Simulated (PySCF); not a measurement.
# How long does PBE0 take for C8H11N?

C8H11N (SMILES CC=CC(C#N)=CCC) has 20 atoms, and is taken here as neutral and with spin multiplicity 1. An NMR calculation at the PBE0/pcSseg-1 level (208 basis functions) needed 27 s in PySCF, on 1 thread of an Arm Neoverse V2. Every run below took under five minutes.

Neighbour distances: C–N 1.16 Å, C–C 1.34 to 1.53 Å, C–H 1.09 to 1.11 Å. TDDFT calculation with polarisability, run with PySCF 2.14.0 (with in-house routines). Settings: def2-SVPD (268 functions); density fitting; continuum solvent, chloroform. ωB97X-D (6 singlets) took 74 s on 1 thread of an Arm Neoverse V2. Result: lowest singlet excitation 5.08 eV, HOMO–LUMO gap 8.76 eV.

The geometry is the same as above. NMR calculation, computed with PySCF 2.14.0 (with in-house routines). Settings: pcSseg-1 (208 functions); density fitting; continuum solvent, chloroform. PBE0 took 27 s on 1 thread of an Arm Neoverse V2. Result: mean C shielding 92.4 ppm, mean H shielding 28.18 ppm, HOMO–LUMO gap 5.35 eV.

Each time is the wall time of a single run on a shared host, where other jobs can slow it. The results hold for the settings shown, and need not be converged.
